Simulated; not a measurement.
What PBE and CCSD(T) cost for HfSiNH5I4

HfSiNH5I4 has 12 atoms, and is taken here as neutral and with spin multiplicity 1. A run at the CCSD(T)/def2-SVP level (171 basis functions) took 3.0 min, on 8 threads of an Arm Neoverse V2. Every run below took under five minutes.

Neighbour distances include: Hf–I 2.69 to 3.66 Å, Hf–Si 3.41 Å, Hf–N 2.07 Å, Si–N 1.78 Å. The geometry comes from a search for a transition state. Single points, run with an electronic-structure code. Settings: core potential. Each one ran with 8 threads of an Arm Neoverse V2.

Method     Basis                     Energy (hartree)  Dipole (D)  Wall time  Notes
LDA        def2-TZVPP                −1583.01474       2.78        3.3 s      also forces
PBE-D4     def2-TZVPP                −1586.18293       2.69        5.0 s      also forces
B97M-V     def2-TZVPP                −1586.27776       2.54        21 s       also forces
r²SCAN-D4  def2-TZVPP                −1586.85864       2.80        9.5 s      also forces
B3LYP-D4   def2-TZVPP                −1586.86540       2.76        13 s       also forces
PBE0-D4    def2-TZVPP                −1586.28537       2.78        13 s       also forces
ωB97M-V    def2-TZVPP                −1586.21426       2.77        26 s       also forces
PBE-QIDH   def2-TZVPP                −1585.49725       –           19 s
MP2        def2-TZVPP                −1583.41677       –           14 s
CCSD(T)    def2-SVP (171 functions)  −1581.57476       –           3.0 min

With matching settings and hardware, r²SCAN-D4/def2-TZVPP took about 1.9 times as long as PBE-D4/def2-TZVPP, and ωB97M-V/def2-TZVPP about 5.3 times. No ratio to PBE-D4/def2-TZVPP is drawn for PBE-QIDH/def2-TZVPP, MP2/def2-TZVPP or CCSD(T)/def2-SVP, since the runs differ in settings.

The CCSD(T)/def2-SVP run was launched with:
    dft run input.yaml --threads 8 --pin off --max-ram 18432MiB --backend cpu --events-out ev --progress --plain --runs-dir out

Times are wall-clock times, each measured once on a host shared with other jobs, which makes it rough. The program was a development build of December 2026, and later builds may differ in speed. Unless noted, its times include a search for a lower state from other starts. The results hold for the settings shown, and need not be converged.
